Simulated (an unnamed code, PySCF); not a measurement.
CH2BrN at 14 levels of theory: results, times and hardware

CH2BrN (SMILES N=CBr) has 5 atoms, and is taken here as neutral and with spin multiplicity 1. A run at the CCSD(T)/def2-TZVPP level (138 basis functions) took 20 s in the unnamed code, on 2 threads of an Arm Neoverse V2.

Neighbour distances: C–Br 1.90 Å, C–N 1.24 Å, N–H 1.02 Å, C–H 1.09 Å. Single points, computed with the unnamed code.

Method      Basis                       Energy (hartree)  Correlation energy (hartree)  HOMO–LUMO gap (eV)  Dipole (D)  Wall time  Hardware                    Notes
LDA         def2-TZVPP (138 functions)  −2663.86479       –                             4.90                –           0.65 s     2 threads, Arm Neoverse V2
revPBE-D4   def2-TZVPP (138 functions)  −2667.99762       –                             5.10                –           1.1 s      2 threads, Arm Neoverse V2
B97M-V      def2-TZVPP (138 functions)  −2667.75806       –                             5.83                –           5.5 s      2 threads, Arm Neoverse V2
r²SCAN-D4   def2-TZVPP (138 functions)  −2668.16187       –                             5.59                2.49        3.2 s      2 threads, Arm Neoverse V2  also forces
HF          cc-pVDZ (65 functions)      −2665.84625       –                             14.80               –           1.8 s      1 thread, Arm Neoverse V1
HSE06-D4    def2-TZVPP (138 functions)  −2667.82306       –                             6.69                –           1.8 s      2 threads, Arm Neoverse V2
PBE0-D4     def2-TZVPP (138 functions)  −2667.82358       –                             7.47                –           1.8 s      2 threads, Arm Neoverse V2
r²SCAN0-D4  def2-TZVPP (138 functions)  −2668.14475       –                             7.78                –           2.9 s      2 threads, Arm Neoverse V2
PBE-QIDH    def2-TZVPP (138 functions)  −2667.49440       –                             –                   –           3.1 s      2 threads, Arm Neoverse V2  11 frozen orbitals
MP2         def2-QZVPP (263 functions)  −2666.94277       −0.98023                      –                   –           8.5 s      2 threads, Arm Neoverse V2  11 frozen orbitals
RPA@PBE     def2-TZVPP (138 functions)  −2666.85369       −0.98261                      –                   –           2.4 s      2 threads, Arm Neoverse V2  11 frozen orbitals
CCSD(T)     def2-TZVPP (138 functions)  −2666.58890       −0.68013                      –                   –           20 s       2 threads, Arm Neoverse V2  11 frozen orbitals

At the same numerical settings on the same kind of machine, PBE-QIDH/def2-TZVPP took about 2.8 times as long as revPBE-D4/def2-TZVPP, RPA@PBE/def2-TZVPP about 2.1 times and CCSD(T)/def2-TZVPP about 18 times. No ratio to revPBE-D4/def2-TZVPP is drawn for r²SCAN-D4/def2-TZVPP or MP2/def2-QZVPP, since the runs differ in settings.

The geometry is the same as above. Single points, computed with PySCF 2.14.0. Hardware for each run: 1 thread of an Intel Xeon at 2.5 GHz (Skylake/Cascade Lake).

Method  Basis                    Energy (hartree)  HOMO–LUMO gap (eV)  Dipole (D)  Notes
HF      6-311G** (92 functions)  −2665.84630       14.67               2.88        also forces
PBE0    6-311G** (92 functions)  −2667.76751       7.57                2.61        also forces
B2PLYP  pcseg-1 (65 functions)   −2667.33346       –                   –           11 frozen orbitals

The CCSD(T)/def2-TZVPP run was launched with:
    dft run in.yaml --threads 2 --pin off --events-out ev --progress --plain --max-ram 4352MiB

Times are wall-clock times, each measured once on a host shared with other jobs, which makes it rough. The times of the unnamed code are those of a development build of December 2026. Unless noted, its times include a search for a lower state from other starts. The results hold for the settings shown, and need not be converged.
